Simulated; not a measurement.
# Timings for C4H12Si2: HF and r²SCAN

C4H12Si2 (SMILES C=CC([SiH3])C[SiH3]) has 18 atoms, and is taken here as neutral and with spin multiplicity 1. A run at the r²SCAN-D4/def2-SVP level (152 basis functions) needed 2.5 s, on 4 threads of an Arm Neoverse V1. Every run below took under ten seconds.

Neighbour distances: Si–C 1.90 to 1.92 Å, C–C 1.32 to 1.53 Å, Si–H 1.46 to 1.47 Å, C–H 1.08 to 1.10 Å. Single points, run with an electronic-structure code. Hardware for each run: 4 threads of an Arm Neoverse V1.
- r²SCAN-D4 (def2-SVP, 152 functions; no search from other starts): 2.5 s; energy −738.13779 hartree
- HF (STO-3G, 50 functions): 0.20 s; energy −727.79374 hartree

No cost ratio is given, since the runs differ in settings.

The r²SCAN-D4/def2-SVP run was launched with `dft run input.yaml --threads 4 --pin off --max-ram 7830MiB --events-out events.jsonl --progress --plain --runs-dir runs`.

Each time is the wall time of a single run on a shared host, where other jobs can slow it. The program was a development build of December 2026, and later builds may differ in speed. Unless noted, its times include a search for a lower state from other starts. Results belong to these settings; their convergence is not shown here.
